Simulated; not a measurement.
# What PBE and r²SCAN cost for MgNi3Te4

The system is a crystal of composition MgNi3Te4. A run at the r²SCAN level (8 atoms, 12×12×4 k mesh) took 17 min, on 4 threads of an Intel Xeon at 2.5 GHz (Skylake/Cascade Lake).

Cell: 8 atoms, space group P3m1, edges of 4.355, 4.355 and 12.219 Å, angles of 90°, 90° and 120°, 25.09 Å³ per atom. Single points with forces, stress, bands on a path, DOS, Bader charges and populations, run with an electronic-structure code. Settings: a 12×12×4 k mesh. Each one ran with 4 threads of an Intel Xeon at 2.5 GHz (Skylake/Cascade Lake).
- LDA (plane waves to 420 eV with PAW; no spin polarisation): 3.7 min; no gap, pressure −5.1 GPa, largest force 0.394 eV/Å
- PBE (plane waves to 420 eV with PAW; no spin polarisation; started from an earlier run): 3.3 min; no gap, pressure 0.0 GPa, largest force 0.007 eV/Å
- r²SCAN (plane waves to 500 eV with PAW; spin-polarised; also fields on a grid): 17 min; no gap, pressure −1.4 GPa, largest force 0.203 eV/Å

No ratio to PBE is drawn for r²SCAN, since the runs differ in settings.

The r²SCAN run was launched with `dft run input.yaml --threads 4 --pin off --max-ram 8192MiB --backend cpu --events-out ev --progress --plain --runs-dir out`.

Each time is the wall time of a single run on a shared host, where other jobs can slow it. The program was a development build of December 2026, and later builds may differ in speed. With spin, its times can include a search for a lower state. Some runs may not have reached the lowest state. The results hold for the settings shown, and need not be converged.
